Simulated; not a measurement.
# What HF and r²SCAN cost for C5H5NOS

C5H5NOS (SMILES CC(=S)c1ncco1) has 13 atoms, and is taken here as neutral and with spin multiplicity 1. A run at the r²SCAN-D4/def2-SVP level (141 basis functions) finished in 2.2 s, on 4 threads of an Arm Neoverse V1. Every run below took under ten seconds.

Neighbour distances include: C–S 1.63 Å, C–O 1.34 to 1.36 Å, C–N 1.31 to 1.35 Å, C–C 1.37 to 1.49 Å. Single points, run with an electronic-structure code. Each run used 4 threads of an Arm Neoverse V1.
- r²SCAN-D4 (def2-SVP, 141 functions; no search from other starts): 2.2 s; energy −721.10960 hartree
- HF (STO-3G, 49 functions): 0.29 s; energy −710.63728 hartree

No ratio is drawn from the two times, since the runs differ in settings.

The r²SCAN-D4/def2-SVP run was launched with `dft run input.yaml --threads 4 --pin off --max-ram 7830MiB --events-out events.jsonl --progress --plain --runs-dir runs`.

Each time is the wall time of a single run on a host shared with other jobs, which makes it rough. The program was a development build of December 2026, and later builds may differ in speed. Unless noted, its times include a search for a lower state from other starts. The results hold for the settings shown, and need not be converged.
